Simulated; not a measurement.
# The cost of calculations on Si2H4O2Cl2

Si2H4O2Cl2 (SMILES O[SiH2][Si](O)(Cl)Cl) has 10 atoms, and is taken here as neutral and with spin multiplicity 1. A run at the CCSD(T)/def2-TZVPP level (286 basis functions) took 3.7 s, on one NVIDIA H100 GPU and 2 threads of an AMD EPYC 7R13 (Zen 3). Every run below took under ten seconds.

Neighbour distances include: Si–Cl 2.06 Å, Si–Si 2.34 Å, Si–O 1.63 to 1.65 Å, Si–H 1.48 to 1.49 Å. Single points, computed with an electronic-structure code. Each run used one NVIDIA H100 GPU and 2 threads of an AMD EPYC 7R13 (Zen 3).

| Method | Basis | Energy (hartree) | Correlation energy (hartree) | HOMO–LUMO gap (eV) | Dipole (D) | Wall time | Notes |
| --- | --- | --- | --- | --- | --- | --- | --- |
| PBE-D4 | def2-TZVPP (286 functions) | −1651.74010 | – | 5.20 | 2.00 | 2.7 s | also forces |
| r²SCAN-D4 | def2-TZVPP (286 functions) | −1652.38644 | – | 5.82 | 2.05 | 3.4 s | also forces |
| PBE0-D4 | def2-TZVPP (286 functions) | −1651.87020 | – | 7.32 | – | 2.3 s |  |
| ωB97M-V | def2-TZVPP (286 functions) | −1652.43916 | – | 11.13 | 2.01 | 3.3 s | also forces |
| ωB97X-V | def2-TZVPP (286 functions) | −1652.28768 | – | 11.66 | – | 2.6 s |  |
| B2PLYP | def2-TZVPP (286 functions) | −1651.97190 | – | – | – | 2.4 s | 22 frozen orbitals |
| MP2 | def2-QZVPP (514 functions) | −1650.49471 | −1.18995 | – | – | 3.0 s | 22 frozen orbitals |
| CCSD(T) | def2-TZVPP (286 functions) | −1650.44399 | −1.19032 | – | – | 3.7 s | 22 frozen orbitals |

No ratio to PBE-D4/def2-TZVPP is drawn for the higher levels, because of different settings or a GPU on a shared host.

The CCSD(T)/def2-TZVPP run was launched with `dft run in.yaml --threads 2 --pin off --events-out ev --progress --plain --max-ram 22528MiB --backend cuda --devices 0, --max-vram 18GiB`.

Times are wall-clock times, each measured once on a shared host, where other jobs can slow it. Other jobs may have used the GPU too. The times of the program are those of a development build of December 2026. Unless noted, its times include a search for a lower state from other starts. Results belong to these settings; their convergence is not shown here.
